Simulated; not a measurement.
The cost of calculations on Ba2WCuO6

The system is a crystal of composition Ba2WCuO6. A relaxation of cell and atoms at the r²SCAN level (10 atoms, 5×5×5 k mesh) needed 65 s, on 4 threads of an Intel Xeon Platinum 8259CL (Cascade Lake). Every run below took under five minutes.

Starting cell: 10 atoms, space group I4/m, edges of 5.842 Å, angles of 123.1°, 123.1° and 84.7°, 13.37 Å³ per atom. Relaxation of cell and atoms, computed with an electronic-structure code. Settings: plane waves to 500 eV with PAW (an earlier set); a 5×5×5 k mesh; no spin polarisation. r²SCAN took 65 s on 4 threads of an Intel Xeon Platinum 8259CL (Cascade Lake). Result: relaxed volume 13.51 Å³/atom, no gap.

The starting cell is the same as at the start above. Relaxation at fixed volume, run with an electronic-structure code. Further output: populations. Settings: plane waves to 420 eV with PAW; a 6×6×6 k mesh; spin-polarised; started from an earlier run. PBE+U (U = 4 eV on Cu) took 40 s on 8 threads of an AMD EPYC 7R43 (Zen 3). Result: gap 0.68 eV, net moment 1.00 μB.

The r²SCAN run was launched with:
    dft run input.yaml --threads 4 --pin off --max-ram 10240MiB --backend cpu --events-out ev --progress --plain --runs-dir out

Times are wall-clock times, each measured once on a host shared with other jobs, which makes it rough. The times of the program are those of a development build of December 2026. Gaps are read on the k mesh, which can miss the band edges. The results hold for the settings shown, and need not be converged.
